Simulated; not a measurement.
# How long does r²SCAN take for Hf6Al2O15?

The system is a periodic cell of composition Hf6Al2O15. A relaxation of cell and atoms at the r²SCAN level (23 atoms, 2×4×4 k mesh) finished in 2.4 min, on 8 threads of an Intel Xeon 6975P-C (Granite Rapids). Every run below took under five minutes.

Starting cell: 23 atoms, space group Cmm2, edges of 10.064, 5.032 and 5.032 Å, angles of 90°, 11.08 Å³ per atom. Relaxations of cell and atoms, computed with an electronic-structure code. Settings: a 2×4×4 k mesh; no spin polarisation.

| Method | Basis | Relaxed volume (Å³/atom) | Gap (eV) | Wall time | Hardware |
| --- | --- | --- | --- | --- | --- |
| PBE | PAW (an earlier set), 420 eV | 11.65 | 3.22 | 2.3 min | 10 threads, Intel Xeon at 2.6 GHz (Ice Lake) |
| PBEsol | PAW (an earlier set), 420 eV | 11.13 | 3.18 | 1.9 min | 10 threads, Intel Xeon at 2.6 GHz (Ice Lake) |
| r²SCAN | PAW (an earlier set), 500 eV | 11.30 | 3.83 | 2.4 min | 8 threads, Intel Xeon 6975P-C (Granite Rapids) |

No ratio to PBE is drawn for r²SCAN, since the runs differ in hardware and settings.

The r²SCAN run was launched with `dft run input.yaml --threads 8 --pin off --max-ram 24576MiB --backend cpu --events-out ev --progress --plain --runs-dir out`.

Times are wall-clock times, each measured once on a shared host, where other jobs can slow it. The program was a development build of December 2026, and later builds may differ in speed. Gaps are read on the k mesh, which can miss the band edges. Results belong to these settings; their convergence is not shown here.
